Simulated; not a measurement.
# Timings for CH4Ge2Si: HF and r²SCAN

CH4Ge2Si has 8 atoms, and is taken here as neutral and with spin multiplicity 1. A run at the r²SCAN-D4/def2-SVP level (116 basis functions) needed 2.7 s, on 2 threads of an Intel Xeon Platinum 8259CL (Cascade Lake). Every run below took under ten seconds.

Neighbour distances include: Ge–Ge 2.48 Å, Ge–Si 2.33 Å, Ge–C 2.06 Å, Ge–H 1.66 Å. Single points, computed with an electronic-structure code. Hardware for each run: 2 threads of an Intel Xeon Platinum 8259CL (Cascade Lake).
- r²SCAN-D4 (def2-SVP, 116 functions; no search from other starts): 2.7 s; energy −4483.21294 hartree, HOMO–LUMO gap 1.13 eV
- HF (STO-3G, 54 functions): 1.3 s; energy −4428.67366 hartree

No cost ratio is given, since the runs differ in settings.

The r²SCAN-D4/def2-SVP run was launched with `dft run input.yaml --threads 2 --pin off --max-ram 4350MiB --events-out events.jsonl --progress --plain --runs-dir runs`.

Each time is the wall time of a single run on a shared host, where other jobs can slow it. The program was a development build of December 2026, and later builds may differ in speed. Unless noted, its times include a search for a lower state from other starts. The results hold for the settings shown, and need not be converged.
